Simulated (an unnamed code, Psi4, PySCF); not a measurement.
# The cost of calculations on SO3

SO3 (SMILES O=S(=O)=O) has 4 atoms, and is taken here as neutral and with spin multiplicity 1.

Neighbour distances: S–O 1.42 Å. Single points, computed with the unnamed code.

| Method | Basis | Energy (hartree) | Correlation energy (hartree) | Wall time | Hardware | Notes |
| --- | --- | --- | --- | --- | --- | --- |
| BLYP | STO-3G (24 functions) | −615.82959 | – | 1.4 s | 1 thread, Arm Neoverse V1 |  |
| SVWN5 | STO-3G (24 functions) | −612.93212 | – | 0.87 s | 1 thread, Arm Neoverse V1 |  |
| r²SCAN | STO-3G (24 functions) | −615.85416 | – | 3.3 s | 1 thread, Arm Neoverse V1 |  |
| HF | STO-3G (24 functions) | −614.23210 | – | 0.18 s | 1 thread, Arm Neoverse V1 |  |
| B3LYP | STO-3G (24 functions) | −615.89048 | – | 1.4 s | 1 thread, Arm Neoverse V1 |  |
| PBE0 | STO-3G (24 functions) | −615.58225 | – | 1.4 s | 1 thread, Arm Neoverse V1 |  |
| ωB97M-V | STO-3G (24 functions) | −615.94908 | – | 22 s | 1 thread, Arm Neoverse V1 |  |
| B2PLYP | STO-3G (24 functions) | −615.46780 | – | 1.9 s | 1 thread, Arm Neoverse V1 | 8 frozen orbitals |
| MP2 | STO-3G (24 functions) | −614.45322 | −0.22112 | 0.20 s | 1 thread, Arm Neoverse V1 | 8 frozen orbitals |
| RPA@PBE | STO-3G (24 functions) | −614.56994 | −0.39611 | 2.2 s | 1 thread, Arm Neoverse V1 | 8 frozen orbitals |
| CCSD(T) | STO-3G (24 functions) | −614.47647 | −0.24436 | 0.28 s | 1 thread, Arm Neoverse V1 | 8 frozen orbitals |
| CCSD(T) | pcseg-1 (60 functions) | −622.61109 | −0.71523 | 2.1 s | 1 thread, Intel Xeon at 2.7 GHz | 8 frozen orbitals |
| CCSDT | STO-3G (24 functions) | −614.47776 | −0.24566 | 0.77 s | 1 thread, Arm Neoverse V1 | 8 frozen orbitals |
| CCSDT(Q) | STO-3G (24 functions) | −614.47964 | −0.24754 | 0.81 s | 1 thread, Arm Neoverse V1 | 8 frozen orbitals |
| CCSDTQ | STO-3G (24 functions) | −614.47910 | −0.24700 | 23 s | 1 thread, Arm Neoverse V1 | 8 frozen orbitals |
| full CI | STO-3G (24 functions) | −614.47899 | – | 18 s | 1 thread, Arm Neoverse V1 | 8 frozen orbitals |

At the same numerical settings on the same kind of machine, ωB97M-V/STO-3G took about 16 times as long as BLYP/STO-3G, B2PLYP/STO-3G about 1.4 times and full CI/STO-3G about 13 times. No ratio to BLYP/STO-3G is drawn for some of the others, because of different hardware or settings, searches for a lower state or a very short run. CCSDTQ/STO-3G lies 2.63 millihartree below CCSD(T)/STO-3G.

Neighbour distances at the start: S–O 1.42 Å. Geometry optimisations, run with the unnamed code. Settings: def2-TZVPP (135 functions).

| Method | Energy (hartree) | Correlation energy (hartree) | Wall time | Hardware | Notes |
| --- | --- | --- | --- | --- | --- |
| PBE-D4 | −623.56711 | – | 11 s | 2 threads, Arm Neoverse N1 |  |
| r²SCAN-D4 | −623.82028 | – | 21 s | 2 threads, Arm Neoverse N1 |  |
| B3LYP-D4 | −623.95448 | – | 14 s | 2 threads, Arm Neoverse N1 |  |
| B2PLYP | −623.68149 | – | 51 s | 2 threads, Arm Neoverse N1 | 8 frozen orbitals |
| MP2 | −623.05959 | −0.89257 | 13 s | 2 threads, Intel Xeon Platinum 8488C (Sapphire Rapids) | 8 frozen orbitals |

No ratio to PBE-D4 is drawn for the higher levels, because of different hardware or settings or possibly different numbers of steps.

Neighbour distances: S–O 1.42 Å. Single points, run with Psi4 1.11. Settings: 6-311+G** (96 functions).

| Method | Energy (hartree) | Correlation energy (hartree) | HOMO–LUMO gap (eV) | Hardware | Notes |
| --- | --- | --- | --- | --- | --- |
| BLYP | −623.83679 | – | 4.63 | 1 thread, Intel Xeon Platinum 8259CL (Cascade Lake) | also forces |
| M06-L | −623.82640 | – | 5.23 | 1 thread, Intel Xeon Platinum 8259CL (Cascade Lake) | also forces |
| HF | −622.05757 | – | 15.26 | 1 thread, Intel Xeon at 2.5 GHz (Skylake/Cascade Lake) |  |
| PBE0 | −623.46963 | – | 7.37 | 1 thread, Intel Xeon Platinum 8259CL (Cascade Lake) | also forces |
| DSD-PBEP86 | −623.14766 | – | – | 1 thread, Intel Xeon at 2.7 GHz | 8 frozen orbitals; density fitting for correlation |
| MP2 | −622.80876 | −0.75119 | – | 1 thread, Intel Xeon at 2.5 GHz (Skylake/Cascade Lake) | 8 frozen orbitals |
| MP3 | −622.77700 | −0.71943 | – | 1 thread, Intel Xeon at 2.7 GHz | 8 frozen orbitals |
| CCSD(T) | −622.82775 | −0.77018 | – | 1 thread, Intel Xeon at 2.7 GHz | 8 frozen orbitals |

MP2 gives 98 % of the correlation energy of CCSD(T).

Neighbour distances: S–O 1.42 Å. Single points, run with PySCF 2.14.0. Settings: 6-311+G** (96 functions). Hardware for each run: 1 thread of an Arm Neoverse V2.

| Method | Energy (hartree) | Correlation energy (hartree) | HOMO–LUMO gap (eV) | Notes |
| --- | --- | --- | --- | --- |
| PBE | −623.46830 | – | 4.70 |  |
| r²SCAN | −623.72306 | – | 5.21 |  |
| B3LYP | −623.85351 | – | 6.84 |  |
| B2PLYP | −623.53660 | – | – | 8 frozen orbitals |
| CCSD(T) | −622.82748 | −0.76964 | – | 8 frozen orbitals |

The CCSD(T)/6-311+G** (Psi4) run was launched with `psi4 input.inp input.out -n 1`.

Each time is the wall time of a single run on a host shared with other jobs, which makes it rough. The times of the unnamed code are those of a development build of December 2026. Unless noted, its times include a search for a lower state from other starts. Results belong to these settings; their convergence is not shown here.
